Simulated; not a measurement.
# How long does r²SCAN take for WRe3?

The system is a crystal of composition WRe3. A relaxation of cell and atoms at the r²SCAN level (8 atoms, 4×4×4 k mesh) finished in 57 s, on 1 thread of an Arm Neoverse V2.

Starting cell: 8 atoms, space group Pm-3n, edges of 5.010 Å, angles of 90°, 15.72 Å³ per atom. Relaxations of cell and atoms, computed with an electronic-structure code. Settings: a 4×4×4 k mesh; no spin polarisation.

| Method | Basis | Relaxed volume (Å³/atom) | Gap (eV) | Wall time | Hardware |
| --- | --- | --- | --- | --- | --- |
| PBE | PAW, 420 eV | 15.54 | none | 25 s | 1 thread, Arm Neoverse V1 |
| r²SCAN | PAW, 500 eV | 15.26 | none | 57 s | 1 thread, Arm Neoverse V2 |

No cost ratio is given, since the runs differ in hardware and settings.

The r²SCAN run was launched with `dft run input.yaml --threads 1 --pin off --max-ram 3072MiB --backend cpu --events-out ev --progress --plain --runs-dir out`.

Times are wall-clock times, each measured once on a host shared with other jobs, which makes it rough. The times of the program are those of a development build of December 2026. The results hold for the settings shown, and need not be converged.
